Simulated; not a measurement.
# How long does r²SCAN take for AgGeTeF2?

The system is a crystal of composition AgGeTeF2. A run at the r²SCAN level (5 atoms, 8×8×6 k mesh) needed 25 s, on 1 thread of an Intel Xeon Platinum 8259CL (Cascade Lake). Every run below took under five minutes.

Cell: 5 atoms, space group P4/mmm, edges of 4.136, 4.136 and 5.883 Å, angles of 90°, 20.12 Å³ per atom. Single points with forces and stress, run with an electronic-structure code. Settings: an 8×8×6 k mesh; no spin polarisation. Each run used 1 thread of an Intel Xeon Platinum 8259CL (Cascade Lake).

| Method | Basis | Gap (eV) | Pressure (GPa) | Wall time | Notes |
| --- | --- | --- | --- | --- | --- |
| PBE | PAW, 420 eV | none | 0.0 | 84 s | also bands on a path, DOS, Bader charges, populations and fields on a grid |
| r²SCAN | PAW, 500 eV | none | −2.5 | 25 s |  |

No cost ratio is given, since the runs differ in settings.

The r²SCAN run was launched with `dft run input.yaml --threads 1 --pin off --max-ram 2560MiB --backend cpu --events-out ev --progress --plain --runs-dir out`.

Each time is the wall time of a single run on a shared host, where other jobs can slow it. The program was a development build of December 2026, and later builds may differ in speed. Results belong to these settings; their convergence is not shown here.
